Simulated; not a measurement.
Timings for C2H4BN: PBE, MP2 and more

C2H4BN has 8 atoms, and is taken here with a charge of +1 and with spin multiplicity 2. A run at the MP2/def2-QZVPP level (348 basis functions) finished in 40 s, on 2 threads of an Arm Neoverse V1. Every run below took under a minute.

Neighbour distances include: C–N 1.17 Å, B–C 1.45 to 1.50 Å, N–H 1.00 Å, C–H 1.09 Å. Single points, computed with an electronic-structure code. Settings: unrestricted. Each run used 2 threads of an Arm Neoverse V1.

Method     Basis                       Energy (hartree)  Correlation energy (hartree)  Wall time  Notes
PBE-D4     def2-TZVPP (180 functions)  −157.69087        –                             3.3 s
r²SCAN-D4  def2-TZVPP (180 functions)  −157.80590        –                             7.0 s
B3LYP-D4   def2-TZVPP (180 functions)  −157.91724        –                             6.0 s
PBE0-D4    def2-TZVPP (180 functions)  −157.70321        –                             5.5 s
ωB97M-V    def2-TZVPP (180 functions)  −157.83176        –                             14 s
B2PLYP     def2-TZVPP (180 functions)  −157.76476        –                             9.0 s      4 frozen orbitals
MP2        def2-TZVPP (180 functions)  −157.48938        −0.56204                      4.7 s      4 frozen orbitals
MP2        def2-QZVPP (348 functions)  −157.53347        −0.59934                      40 s       4 frozen orbitals

No ratio to PBE-D4/def2-TZVPP is drawn for the higher levels, because of different settings or searches for a lower state.

The MP2/def2-QZVPP run was launched with:
    dft run in.yaml --threads 2 --pin off --events-out ev --progress --plain --max-ram 4352MiB

Each time is the wall time of a single run on a host shared with other jobs, which makes it rough. The times of the program are those of a development build of December 2026. Unless noted, its times include a search for a lower state from other starts. Results belong to these settings; their convergence is not shown here.
